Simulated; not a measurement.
# The cost of calculations on C3H8O2

C3H8O2 has 13 atoms, and is taken here with a charge of +1 and with spin multiplicity 2. A run at the CCSD(T)/cc-pVDZ level (110 basis functions) took 5.4 min, on 1 thread of an Arm Neoverse V2. Every run below took under ten minutes.

Neighbour distances: C–O 1.41 to 1.42 Å, C–C 1.51 Å, O–H 0.96 Å, C–H 1.09 to 1.10 Å. Single points, computed with an electronic-structure code. Settings: unrestricted.

| Method | Basis | Energy (hartree) | Correlation energy (hartree) | Wall time | Hardware | Notes |
| --- | --- | --- | --- | --- | --- | --- |
| BLYP | cc-pVDZ (110 functions) | −269.13226 | – | 27 s | 1 thread, Arm Neoverse V2 |  |
| PBE | cc-pVDZ (110 functions) | −268.91215 | – | 28 s | 1 thread, Arm Neoverse V2 |  |
| r²SCAN | cc-pVDZ (110 functions) | −269.08616 | – | 57 s | 1 thread, Arm Neoverse V2 |  |
| HF | cc-pVDZ (110 functions) | −267.66188 | – | 9.6 s | 1 thread, Arm Neoverse V2 |  |
| B3LYP | cc-pVDZ (110 functions) | −269.22336 | – | 37 s | 1 thread, Arm Neoverse V2 |  |
| PBE0 | cc-pVDZ (110 functions) | −268.92129 | – | 30 s | 1 thread, Arm Neoverse V2 |  |
| ωB97M-V | cc-pVDZ (110 functions) | −269.09728 | – | 3.8 min | 1 thread, Arm Neoverse V2 |  |
| B2PLYP | cc-pVDZ (110 functions) | −268.94303 | – | 25 s | 1 thread, Arm Neoverse V2 | 5 frozen orbitals |
| MP2 | cc-pVDZ (110 functions) | −268.41907 | −0.75719 | 11 s | 1 thread, Arm Neoverse V2 | 5 frozen orbitals |
| RPA@PBE | cc-pVDZ (110 functions) | −268.88122 | −1.31316 | 50 s | 1 thread, Arm Neoverse V2 | 5 frozen orbitals |
| CCSD(T) | cc-pVDZ (110 functions) | −268.50662 | −0.84474 | 5.4 min | 1 thread, Arm Neoverse V2 | 5 frozen orbitals |
| CCSDT | STO-3G (33 functions) | −264.58251 | −0.28773 | 46 s | 1 thread, Arm Neoverse V1 | 5 frozen orbitals |
| CCSDT(Q) | STO-3G (33 functions) | −264.58278 | −0.28801 | 69 s | 1 thread, Arm Neoverse V1 | 5 frozen orbitals |

No ratio to PBE/cc-pVDZ is drawn for the higher levels, because of different hardware or settings or searches for a lower state. MP2/cc-pVDZ gives 90 % of the correlation energy of CCSD(T)/cc-pVDZ.

The CCSD(T)/cc-pVDZ run was launched with `dft run job.yaml --threads 1 --pin off --max-ram 3480MiB --events-out events.jsonl --progress --plain --runs-dir runs`.

Times are wall-clock times, each measured once on a shared host, where other jobs can slow it. The program was a development build of December 2026, and later builds may differ in speed. Unless noted, its times include a search for a lower state from other starts. The results hold for the settings shown, and need not be converged.
